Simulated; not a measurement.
# How long does HSE06 take for Si46PO96?

The system is a supercell of composition Si46PO96. A run at the HSE06 level (143 atoms, 1×1×1 k mesh) needed 11 min, on 8 threads of an AMD EPYC 9R45 (Zen 5), building on an earlier run.

Cell: 143 atoms, edges of 11.362, 14.372 and 14.189 Å, angles of 90°, 90° and 108.4°, 15.37 Å³ per atom. Single points with forces, computed with an electronic-structure code. Settings: a 1×1×1 k mesh; spin-polarised; total moment held. Hardware for each run: 8 threads of an AMD EPYC 9R45 (Zen 5).
- PBE (plane waves to 420 eV with PAW (an earlier set); started from an earlier run): 8.9 s; gap 0.70 eV, largest force 0.023 eV/Å, net moment 1.00 μB
- r²SCAN (plane waves to 500 eV with PAW (an earlier set)): 45 s; gap 1.68 eV, largest force 1.109 eV/Å, net moment 1.00 μB
- HSE06 (plane waves to 420 eV with PAW (an earlier set); started from an earlier run; also populations, field gradients and analysis of states): 11 min; gap 3.09 eV, largest force 1.626 eV/Å, net moment 1.00 μB

No ratio to PBE is drawn for r²SCAN or HSE06, since the runs differ in settings. The gap is 2.39 eV wider with HSE06 than with PBE.

The HSE06 run was launched with `dft run input.yaml --threads 8 --pin off --max-ram 19783MiB --backend cpu --events-out ev --progress --plain --runs-dir out`.

Each time is the wall time of a single run on a shared host, where other jobs can slow it. The program was a development build of December 2026, and later builds may differ in speed. With spin, its times can include a search for a lower state. Gaps lie between the cell's highest filled and lowest empty level on the k mesh. The results hold for the settings shown, and need not be converged.
